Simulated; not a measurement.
# CH4BFN at 2 levels of theory: results, times and hardware

CH4BFN (SMILES [NH2+]=CBF) has 8 atoms, and is taken here with a charge of +1 and with spin multiplicity 1. A run at the r²SCAN-D4/def2-SVP level (76 basis functions) finished in 0.88 s, on 1 thread of an Intel Xeon 6975P-C (Granite Rapids). Every run below took under ten seconds.

Neighbour distances include: B–F 1.29 Å, C–N 1.27 Å, B–C 1.62 Å, N–H 1.02 to 1.03 Å. Single points, computed with an electronic-structure code. Hardware for each run: 1 thread of an Intel Xeon 6975P-C (Granite Rapids).

| Method | Basis | Energy (hartree) | HOMO–LUMO gap (eV) | Wall time | Notes |
| --- | --- | --- | --- | --- | --- |
| r²SCAN-D4 | def2-SVP (76 functions) | −219.43208 | 4.11 | 0.88 s | no search from other starts |
| HF | STO-3G (24 functions) | −215.72451 | – | 0.10 s |  |

No cost ratio is given, since the runs differ in settings.

The r²SCAN-D4/def2-SVP run was launched with `dft run input.yaml --threads 1 --pin off --max-ram 2610MiB --events-out events.jsonl --progress --plain --runs-dir runs`.

Each time is the wall time of a single run on a shared host, where other jobs can slow it. The times of the program are those of a development build of December 2026. Unless noted, its times include a search for a lower state from other starts. Results belong to these settings; their convergence is not shown here.
